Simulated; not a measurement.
# Timings for C3H12GeO4Si: PBE, CCSD(T) and more

C3H12GeO4Si has 21 atoms, and is taken here as neutral and with spin multiplicity 1. A run at the CCSD(T)/def2-TZVPP level took 41 s, on one NVIDIA H100 GPU and 4 threads of an AMD EPYC 7R13 (Zen 3).

Neighbour distances include: Ge–O 1.75 Å, Si–O 1.67 Å, C–O 1.41 Å, Si–H 1.49 Å. Single points, run with an electronic-structure code. Settings: def2-TZVPP. Hardware for each run: one NVIDIA H100 GPU and 4 threads of an AMD EPYC 7R13 (Zen 3).

| Method | Energy (hartree) | Dipole (D) | Wall time | Notes |
| --- | --- | --- | --- | --- |
| LDA | −2781.61367 | 0.96 | 7.9 s | also forces |
| PBE-D4 | −2788.28413 | 0.95 | 7.5 s | also forces |
| B97M-V | −2788.67780 | 1.05 | 6.4 s | also forces |
| r²SCAN-D4 | −2788.97921 | 0.97 | 5.7 s | also forces |
| B3LYP-D4 | −2789.33521 | 0.95 | 8.4 s | also forces |
| PBE0-D4 | −2788.38695 | 0.93 | 5.6 s | also forces |
| ωB97M-V | −2788.93559 | 0.96 | 7.7 s | also forces |
| PBE-QIDH | −2787.91490 | – | 6.3 s |  |
| MP2 | −2786.50069 | – | 5.1 s |  |
| CCSD(T) | −2786.62727 | – | 41 s |  |

No ratio to PBE-D4 is drawn for the higher levels, because of different settings or a GPU on a shared host.

Each time is the wall time of a single run on a shared host, where other jobs can slow it. Other jobs may have used the GPU too. The program was a development build of December 2026, and later builds may differ in speed. Unless noted, its times include a search for a lower state from other starts. The results hold for the settings shown, and need not be converged.
